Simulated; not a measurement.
# MgNi5Te6: results and run times by method

The system is a crystal of composition MgNi5Te6. A run at the r²SCAN level (12 atoms, 10×10×4 k mesh) needed 18 min, on 4 threads of an AMD EPYC (Zen 3).

Cell: 12 atoms, space group P-4m2, edges of 4.150, 4.150 and 17.423 Å, angles of 90°, 25.01 Å³ per atom. Single points with forces, stress, bands on a path, DOS, populations and fields on a grid, run with an electronic-structure code. Settings: a 10×10×4 k mesh; no spin polarisation. Each one ran with 4 threads of an AMD EPYC (Zen 3).

| Method | Basis | Gap (eV) | Pressure (GPa) | Largest force (eV/Å) | Wall time |
| --- | --- | --- | --- | --- | --- |
| PBE | PAW, 420 eV | none | 0.0 | 0.002 | 11 min |
| r²SCAN | PAW, 500 eV | none | −1.6 | 0.028 | 18 min |

No cost ratio is given, since the runs differ in settings.

The r²SCAN run was launched with `dft run input.yaml --threads 4 --pin off --max-ram 8192MiB --backend cpu --events-out ev --progress --plain --runs-dir out`.

Times are wall-clock times, each measured once on a shared host, where other jobs can slow it. The times of the program are those of a development build of December 2026. Results belong to these settings; their convergence is not shown here.
